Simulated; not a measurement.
# How long does r²SCAN take for GaB2H6O2?

GaB2H6O2 (SMILES B1B[OH+][GaH2-][OH+]1) has 11 atoms, and is taken here with a charge of +1 and with spin multiplicity 1. A run at the r²SCAN-D4/def2-SVP level (118 basis functions) needed 2.2 s, on 2 threads of an Arm Neoverse V2. Every run below took under ten seconds.

Neighbour distances include: Ga–O 2.11 Å, B–O 1.37 Å, B–B 1.71 Å, Ga–H 1.53 Å. Single points, run with an electronic-structure code. Hardware for each run: 2 threads of an Arm Neoverse V2.

| Method | Basis | Energy (hartree) | HOMO–LUMO gap (eV) | Wall time | Notes |
| --- | --- | --- | --- | --- | --- |
| r²SCAN-D4 | def2-SVP (118 functions) | −2127.91590 | 4.56 | 2.2 s | no search from other starts |
| HF | STO-3G (44 functions) | −2100.79631 | – | 0.24 s |  |

No ratio is drawn from the two times, since the runs differ in settings.

The r²SCAN-D4/def2-SVP run was launched with `dft run input.yaml --threads 2 --pin off --max-ram 4350MiB --events-out events.jsonl --progress --plain --runs-dir runs`.

Each time is the wall time of a single run on a host shared with other jobs, which makes it rough. The times of the program are those of a development build of December 2026. Unless noted, its times include a search for a lower state from other starts. Results belong to these settings; their convergence is not shown here.
